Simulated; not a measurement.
# How long does HSE06 take for La35PO54?

The system is a supercell of composition La35PO54. A run at the HSE06 level (90 atoms, 1×1×1 k mesh) needed 5.1 min, on 8 threads of an Intel Xeon Platinum 8375C (Ice Lake), building on an earlier run.

Cell: 90 atoms, edges of 11.822, 11.822 and 12.376 Å, angles of 90°, 90° and 120°, 16.64 Å³ per atom. Single points with forces, computed with an electronic-structure code. Settings: a 1×1×1 k mesh; no spin polarisation. Each run used 8 threads of an Intel Xeon Platinum 8375C (Ice Lake).
- PBE (plane waves to 420 eV with PAW (an earlier set); started from an earlier run): 9.2 s; gap 2.87 eV, largest force 0.031 eV/Å
- r²SCAN (plane waves to 500 eV with PAW (an earlier set)): 31 s; gap 3.15 eV, largest force 0.556 eV/Å
- HSE06 (plane waves to 420 eV with PAW (an earlier set); started from an earlier run; also populations and analysis of states): 5.1 min; gap 4.07 eV, largest force 0.829 eV/Å

No ratio to PBE is drawn for r²SCAN or HSE06, since the runs differ in settings. From PBE to HSE06 the gap goes from 2.87 to 4.07 eV.

The HSE06 run was launched with `dft run input.yaml --threads 8 --pin off --max-ram 19783MiB --backend cpu --events-out ev --progress --plain --runs-dir out`.

Each time is the wall time of a single run on a host shared with other jobs, which makes it rough. The program was a development build of December 2026, and later builds may differ in speed. Gaps lie between the cell's highest filled and lowest empty level on the k mesh. Results belong to these settings; their convergence is not shown here.
